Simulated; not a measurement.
# C4H3BrOSe: results and run times by method

C4H3BrOSe (SMILES Oc1c[se]cc1Br) has 10 atoms, and is taken here as neutral and with spin multiplicity 1. A run at the CCSD(T)/def2-SVP level (149 basis functions) needed 96 s, on 2 threads of an Arm Neoverse V1. Every run below took under five minutes.

Neighbour distances include: C–Br 1.88 Å, C–Se 1.85 to 1.86 Å, C–O 1.34 Å, C–C 1.36 to 1.44 Å. Single points, run with an electronic-structure code. Each run used 2 threads of an Arm Neoverse V1.
- MP2 (def2-TZVPP, 293 functions; 23 frozen orbitals): 21 s; energy −5201.80972 hartree, correlation energy −1.42082 hartree
- CCSD(T) (def2-SVP, 149 functions; 23 frozen orbitals): 96 s; energy −5200.74272 hartree, correlation energy −1.23345 hartree

No cost ratio is given, since the runs differ in settings.

Another geometry was used too. Neighbour distances include: C–Br 1.90 Å, C–Se 1.85 Å, C–O 1.35 Å, C–C 1.36 to 1.43 Å. Single point, computed with an electronic-structure code. Settings: def2-SVP (149 functions); no search from other starts. r²SCAN-D4 took 4.2 s on 2 threads of an Arm Neoverse V1. Result: energy −5204.23061 hartree, HOMO–LUMO gap 4.09 eV.

The CCSD(T)/def2-SVP run was launched with `dft run input.yaml --threads 2 --pin off --max-ram 5220MiB --events-out events.jsonl --progress --plain --runs-dir runs`.

Times are wall-clock times, each measured once on a host shared with other jobs, which makes it rough. The times of the program are those of a development build of December 2026. Unless noted, its times include a search for a lower state from other starts. The results hold for the settings shown, and need not be converged.
